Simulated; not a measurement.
# Timings for C3H12InN: LDA, CCSD(T) and more

C3H12InN (SMILES C[N+](C)(C)[InH3-]) has 17 atoms, and is taken here as neutral and with spin multiplicity 1. A run at the CCSD(T)/def2-SVP level (142 basis functions) took 24 s, on 4 threads of an Arm Neoverse V2. Every run below took under a minute.

Neighbour distances: In–N 2.39 Å, C–N 1.46 Å, In–H 1.74 Å, C–H 1.09 to 1.10 Å. Single points, run with an electronic-structure code. Settings: core potential. Hardware for each run: 4 threads of an Arm Neoverse V2.

| Method | Basis | Energy (hartree) | Correlation energy (hartree) | HOMO–LUMO gap (eV) | Dipole (D) | Wall time | Notes |
| --- | --- | --- | --- | --- | --- | --- | --- |
| LDA | def2-TZVPP (342 functions) | −364.51491 | – | 5.17 | – | 2.0 s |  |
| BLYP-D4 | def2-TZVPP (342 functions) | −366.33418 | – | 5.35 | – | 3.8 s |  |
| B97M-V | def2-TZVPP (342 functions) | −366.46557 | – | 5.79 | – | 15 s |  |
| r²SCAN-D4 | def2-TZVPP (342 functions) | −366.42424 | – | 6.04 | 4.34 | 7.5 s | also forces |
| BHLYP-D4 | def2-TZVPP (342 functions) | −366.28143 | – | 9.02 | – | 5.5 s |  |
| HSE06-D4 | def2-TZVPP (342 functions) | −366.23769 | – | 6.51 | – | 5.5 s |  |
| PBE0-D4 | def2-TZVPP (342 functions) | −366.25166 | – | 7.26 | – | 4.9 s |  |
| B2PLYP | def2-TZVPP (342 functions) | −366.07581 | – | – | – | 11 s | 8 frozen orbitals |
| MP2 | def2-TZVPP (342 functions) | −365.35117 | −1.07389 | – | – | 7.0 s | 8 frozen orbitals |
| RPA@PBE | def2-TZVPP (342 functions) | −365.97122 | −1.75986 | – | – | 12 s | 8 frozen orbitals |
| CCSD(T) | def2-SVP (142 functions) | −364.90468 | −0.82577 | – | – | 24 s | 8 frozen orbitals |

With matching settings and hardware, B2PLYP/def2-TZVPP took about 5.3 times as long as LDA/def2-TZVPP, MP2/def2-TZVPP about 3.5 times and RPA@PBE/def2-TZVPP about 5.8 times. No ratio to LDA/def2-TZVPP is drawn for r²SCAN-D4/def2-TZVPP or CCSD(T)/def2-SVP, since the runs differ in settings.

The CCSD(T)/def2-SVP run was launched with `dft run in.yaml --threads 4 --pin off --events-out ev --progress --plain --max-ram 11315MiB`.

Each time is the wall time of a single run on a shared host, where other jobs can slow it. The times of the program are those of a development build of December 2026. Unless noted, its times include a search for a lower state from other starts. The results hold for the settings shown, and need not be converged.
